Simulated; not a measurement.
# AlBSiH5: results and run times by method

AlBSiH5 has 8 atoms, and is taken here with a charge of −1 and with spin multiplicity 1. A run at the CCSD(T)/def2-TZVPPD level (218 basis functions) needed 42 s, on 2 threads of an Arm Neoverse V2.

Neighbour distances include: Al–Si 2.31 Å, Al–B 2.08 Å, Si–H 1.50 to 1.51 Å, Al–H 1.62 Å. Single points, run with an electronic-structure code. Settings: def2-TZVPPD (218 functions). Hardware for each run: 2 threads of an Arm Neoverse V2.
- PBE-D4: 2.7 s; energy −559.43516 hartree
- r²SCAN-D4: 5.5 s; energy −559.69138 hartree
- B3LYP-D4: 3.2 s; energy −559.83235 hartree
- PBE0-D4: 2.9 s; energy −559.49030 hartree, HOMO–LUMO gap 2.42 eV
- ωB97M-V: 10 s; energy −559.68611 hartree
- CCSD(T) (11 frozen orbitals): 42 s; energy −558.80391 hartree, correlation energy −0.40274 hartree

With matching settings and hardware, r²SCAN-D4 took about 2.1 times as long as PBE-D4, ωB97M-V about 3.8 times and CCSD(T) about 16 times.

The CCSD(T) run was launched with `dft run in.yaml --threads 2 --pin off --events-out ev --progress --plain --max-ram 4352MiB`.

Times are wall-clock times, each measured once on a shared host, where other jobs can slow it. The times of the program are those of a development build of December 2026. Unless noted, its times include a search for a lower state from other starts. Results belong to these settings; their convergence is not shown here.
